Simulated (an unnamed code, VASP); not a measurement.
# Zn34SnO36 at 3 levels of theory: results, times and hardware

The system is a supercell of composition Zn34SnO36. A run at the HSE06 level (71 atoms, 1×1×1 k mesh) finished in 80 s in the unnamed code, on 8 threads of an Intel Xeon Platinum 8375C (Ice Lake).

Cell: 71 atoms, edges of 9.840, 9.840 and 10.588 Å, angles of 90°, 90° and 120°, 12.50 Å³ per atom. Single points with forces, run with the unnamed code. Settings: no spin polarisation. Hardware for each run: 8 threads of an Intel Xeon Platinum 8375C (Ice Lake).
- PBE (plane waves to 420 eV with PAW (an earlier set); 1×1×1 shifted mesh): 10 s; gap 1.95 eV, largest force 0.162 eV/Å
- r²SCAN (plane waves to 500 eV with PAW (an earlier set); 1×1×1 mesh): 9.7 s; gap 0.92 eV, largest force 0.339 eV/Å
- HSE06 (plane waves to 420 eV with PAW (an earlier set); 1×1×1 mesh): 80 s; gap 2.16 eV, largest force 0.712 eV/Å

No ratio to PBE is drawn for r²SCAN or HSE06, since the runs differ in settings.

Cell: 71 atoms, edges of 9.840, 9.840 and 10.588 Å, angles of 90°, 90° and 120°, 12.50 Å³ per atom. Its atoms' positions may differ from those above. Single points with forces and stress, computed with VASP 6.6.1. Settings: a 1×1×1 k mesh; no spin polarisation.
- PBE (plane waves to 520 eV with PAW (O, Sn_d, Zn)): pressure 1.9 GPa, largest force 0.068 eV/Å
- r²SCAN (plane waves to 580 eV with PAW (O, Sn_d, Zn)): pressure −4.1 GPa, largest force 0.232 eV/Å

The HSE06 run was launched with `dft run input.yaml --threads 8 --pin off --max-ram 19783MiB --backend cpu --events-out ev --progress --plain --runs-dir out`.

Each time is the wall time of a single run on a host shared with other jobs, which makes it rough. The times of the unnamed code are those of a development build of December 2026. Gaps lie between the cell's highest filled and lowest empty level on the k mesh. The 1×1×1 mesh is coarse, and a denser one would cost more. The results hold for the settings shown, and need not be converged.
